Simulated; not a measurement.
How long does RPA@PBE take for C22H23BrS?

C22H23BrS (SMILES CC(C)(C)c1ccc([S+](c2ccccc2)c2ccccc2)cc1.[Br-]) has 47 atoms, and is taken here as neutral and with spin multiplicity 1. A run at the RPA@PBE/def2-SVP level (473 basis functions) finished in 15 s, on one NVIDIA H100 GPU and 2 threads of an AMD EPYC 7R13 (Zen 3), building on an earlier run. Every run below took under a minute.

Neighbour distances: C–S 1.80 to 1.87 Å, C–C 1.40 to 1.55 Å, C–H 1.10 to 1.11 Å. No bond of normal length joins C22H23S and Br, which come within 2.49 Å. Single points, computed with an electronic-structure code. Settings: no search from other starts. Hardware for each run: one NVIDIA H100 GPU and 2 threads of an AMD EPYC 7R13 (Zen 3).

Method     Basis                      Energy (hartree)  Correlation energy (hartree)  HOMO–LUMO gap (eV)  Dipole (D)  Wall time  Notes
PBE-D4     def2-TZVP (905 functions)  −3823.20188       –                             2.26                8.59        14 s       density fitting; started from an earlier run; also forces
B97M-V     def2-TZVP (905 functions)  −3824.30902       –                             2.64                –           19 s       density fitting; started from an earlier run
r²SCAN-D4  def2-TZVP (905 functions)  −3824.29711       –                             2.59                –           11 s       density fitting; started from an earlier run
HF         6-31G (284 functions)      −3815.62116       –                             9.79                –           7.0 s
B3LYP-D4   6-31G (284 functions)      −3824.02149       –                             3.70                –           9.0 s
PBE0-D4    def2-TZVP (905 functions)  −3823.40152       –                             4.10                –           15 s       density fitting; started from an earlier run
B2PLYP     def2-TZVP (905 functions)  −3823.51278       –                             –                   –           17 s       36 frozen orbitals; density fitting; started from an earlier run
MP2        def2-SVP (473 functions)   −3818.62730       −3.32533                      –                   –           12 s       36 frozen orbitals; started from an earlier run
RPA@PBE    def2-SVP (473 functions)   −3820.31771       −5.19933                      –                   –           15 s       36 frozen orbitals; started from an earlier run

No ratio to PBE-D4/def2-TZVP is drawn for the higher levels, since the runs differ in settings.

The RPA@PBE/def2-SVP run was launched with:
    dft run in.yaml --threads 2 --pin off --events-out ev --progress --plain --max-ram 22528MiB --backend cuda --devices 0, --max-vram 18GiB

Times are wall-clock times, each measured once on a host shared with other jobs, which makes it rough. Other jobs may have used the GPU too. The program was a development build of December 2026, and later builds may differ in speed. The results hold for the settings shown, and need not be converged.
